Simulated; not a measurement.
# GaNSO at 2 levels of theory: results, times and hardware

GaNSO (SMILES [N]1=[S]2[O][Ga]12) has 4 atoms, and is taken here as neutral and with spin multiplicity 3, which need not be its ground state. A run at the r²SCAN-D4/def2-SVP level (78 basis functions) took 6.6 s, on 1 thread of an Intel Xeon at 2.5 GHz (Skylake/Cascade Lake). Every run below took under a minute.

Neighbour distances include: Ga–S 2.58 Å, Ga–O 2.02 Å, Ga–N 1.99 Å, S–O 1.59 Å. Single points, computed with an electronic-structure code. Settings: unrestricted. Hardware for each run: 1 thread of an Intel Xeon at 2.5 GHz (Skylake/Cascade Lake).
- r²SCAN-D4 (def2-SVP, 78 functions; no search from other starts): 6.6 s; energy −2452.37089 hartree
- HF (STO-3G, 37 functions): 27 s; energy −2421.67430 hartree

No cost ratio is given, since the runs differ in settings. ⟨S²⟩ of the unrestricted determinant reaches 2.89, against 2.00 for a pure spin state.

The r²SCAN-D4/def2-SVP run was launched with `dft run input.yaml --threads 1 --pin off --max-ram 2610MiB --events-out events.jsonl --progress --plain --runs-dir runs`.

Times are wall-clock times, each measured once on a shared host, where other jobs can slow it. The times of the program are those of a development build of December 2026. Unless noted, its times include a search for a lower state from other starts. Results belong to these settings; their convergence is not shown here.
